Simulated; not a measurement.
Timings for C3H9Al: PBE, PBE0 and more

C3H9Al has 13 atoms, and is taken here with a charge of +1 and with spin multiplicity 2. A run at the PBE0-D4/def2-TZVP level (184 basis functions) finished in 2.0 s, on 4 threads of an Intel Xeon 6975P-C (Granite Rapids), building on an earlier run. Every run below took under ten seconds.

Neighbour distances: Al–C 1.98 Å, C–C 1.54 Å, Al–H 1.60 Å, C–H 1.10 to 1.11 Å. Single points, computed with an electronic-structure code. Settings: def2-TZVP (184 functions); unrestricted; no search from other starts; started from an earlier run. Each run used 4 threads of an Intel Xeon 6975P-C (Granite Rapids).

Method     Energy (hartree)  Wall time
PBE-D4     −361.54792        1.6 s
r²SCAN-D4  −361.75032        2.4 s
PBE0-D4    −361.58985        2.0 s

No ratio to PBE-D4 is drawn for r²SCAN-D4 or PBE0-D4, because of a start from an earlier run.

The PBE0-D4 run was launched with:
    dft run in.yaml --threads 4 --pin off --events-out ev --progress --plain --max-ram 3916MiB

Each time is the wall time of a single run on a host shared with other jobs, which makes it rough. The times of the program are those of a development build of December 2026. The results hold for the settings shown, and need not be converged.
